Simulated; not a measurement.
# How long does HSE06 take for Si48C47Bi?

The system is a supercell of composition Si48C47Bi with a charge of +1 per cell. A run at the HSE06 level (96 atoms, 1×1×1 shifted k mesh) finished in 78 s, on one NVIDIA H100 GPU and 2 threads of an AMD EPYC 7R13 (Zen 3). Every run below took under five minutes.

Cell: 96 atoms, edges of 9.234, 10.663 and 10.076 Å, angles of 90°, 10.33 Å³ per atom. Single point with forces, populations and analysis of states, run with an electronic-structure code. Settings: plane waves to 420 eV with PAW; a 1×1×1 shifted k mesh; no spin polarisation; symmetry off. HSE06 took 78 s on one NVIDIA H100 GPU and 2 threads of an AMD EPYC 7R13 (Zen 3). Result: largest force 0.361 eV/Å.

At one k point in this cell, the results of HSE06 may be off.

Starting cell: 96 atoms, edges of 9.234, 10.663 and 10.076 Å, angles of 90°, 10.33 Å³ per atom. Its atoms' positions may differ from those above. Relaxation of the atoms, computed with an electronic-structure code. Further output: populations. Settings: plane waves to 420 eV with PAW; a 1×1×1 shifted k mesh; no spin polarisation; symmetry off. PBEsol took 34 s on one NVIDIA H100 GPU and 2 threads of an AMD EPYC 7R13 (Zen 3). Result: gap 2.03 eV.

The HSE06 run was launched with `dft run in.yaml --threads 2 --pin off --max-ram 30400MiB --runs-dir r --events-out ev --progress --plain --backend cuda --devices 0, --max-vram 18GiB`.

Each time is the wall time of a single run on a shared host, where other jobs can slow it. Other jobs may have used the GPU too. The program was a development build of December 2026, and later builds may differ in speed. Gaps lie between the cell's highest filled and lowest empty level on the k mesh. Results belong to these settings; their convergence is not shown here.
